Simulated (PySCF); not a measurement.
# How long does PBE0 take for C7H10F?

C7H10F has 18 atoms, and is taken here with a charge of +1 and with spin multiplicity 1. A TDDFT calculation at the PBE0/def2-SVPD level (243 basis functions) took 37 s in PySCF, on 1 thread of an AMD EPYC 9R14 (Zen 4).

Neighbour distances: C–F 1.36 Å, C–C 1.35 to 1.77 Å, C–H 1.08 to 1.10 Å. TDDFT calculations with polarisability, computed with PySCF 2.14.0 (with in-house routines). Settings: density fitting.

| Method | Basis | Lowest singlet excitation (eV) | HOMO–LUMO gap (eV) | Wall time | Hardware | Notes |
| --- | --- | --- | --- | --- | --- | --- |
| PBE0 | def2-SVPD (243 functions) | 4.09 | 4.30 | 37 s | 1 thread, AMD EPYC 9R14 (Zen 4) | 6 singlets and 2 triplets |
| X3LYP | 6-31G* (132 functions) | 4.42 | 4.10 | 11 s | 1 thread, Intel Xeon 6975P-C (Granite Rapids) | 6 singlets and 2 triplets; Tamm–Dancoff |

No cost ratio is given, since the runs differ in hardware and settings.

Times are wall-clock times, each measured once on a shared host, where other jobs can slow it. The results hold for the settings shown, and need not be converged.
